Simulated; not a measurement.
# How long does r²SCAN take for LaNiSb2?

The system is a crystal of composition LaNiSb2. A relaxation of cell and atoms at the r²SCAN level (8 atoms, 8×8×4 k mesh) took 5.7 min, on 1 thread of an Arm Neoverse V2. Every run below took under ten minutes.

Starting cell: 8 atoms, space group P4/nmm, edges of 4.442, 4.442 and 10.038 Å, angles of 90°, 24.76 Å³ per atom. Relaxations of cell and atoms, run with an electronic-structure code. Settings: an 8×8×4 k mesh; no spin polarisation.
- PBE (plane waves to 420 eV with PAW): 1.8 min on 1 thread of an Intel Xeon Platinum 8488C (Sapphire Rapids); relaxed volume 24.76 Å³/atom, no gap
- r²SCAN (plane waves to 500 eV with PAW): 5.7 min on 1 thread of an Arm Neoverse V2; relaxed volume 24.64 Å³/atom, no gap

No ratio is drawn from the two times, since the runs differ in hardware and settings.

The r²SCAN run was launched with `dft run input.yaml --threads 1 --pin off --max-ram 2560MiB --backend cpu --events-out ev --progress --plain --runs-dir out`.

Each time is the wall time of a single run on a shared host, where other jobs can slow it. The program was a development build of December 2026, and later builds may differ in speed. The results hold for the settings shown, and need not be converged.
